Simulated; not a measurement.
# TiCdO3: results and run times by method

The system is a crystal of composition TiCdO3. A run at the r²SCAN level (20 atoms, 4×4×3 k mesh) needed 84 s, on 1 thread of an Intel Xeon Platinum 8375C (Ice Lake). Every run below took under five minutes.

Cell: 20 atoms, space group Pna2_1, edges of 5.429, 5.312 and 7.647 Å, angles of 90°, 11.03 Å³ per atom. Single points with forces and stress, run with an electronic-structure code. Settings: no spin polarisation.

| Method | Basis | k mesh | Gap (eV) | Pressure (GPa) | Largest force (eV/Å) | Wall time | Hardware | Notes |
| --- | --- | --- | --- | --- | --- | --- | --- | --- |
| PBE | PAW, 420 eV | 4×4×4 | 2.32 | 4.9 | 0.084 | 2.7 s | 8 threads, AMD EPYC 9R45 (Zen 5) |  |
| r²SCAN | PAW, 500 eV | 4×4×3 | 2.68 | −0.7 | 0.084 | 84 s | 1 thread, Intel Xeon Platinum 8375C (Ice Lake) | also populations and field gradients |

No cost ratio is given, since the runs differ in hardware and settings.

The r²SCAN run was launched with `dft run input.yaml --threads 1 --pin off --max-ram 2560MiB --backend cpu --events-out ev --progress --plain --runs-dir out`.

Times are wall-clock times, each measured once on a shared host, where other jobs can slow it. The program was a development build of December 2026, and later builds may differ in speed. Gaps are read on the k mesh, which can miss the band edges. The results hold for the settings shown, and need not be converged.
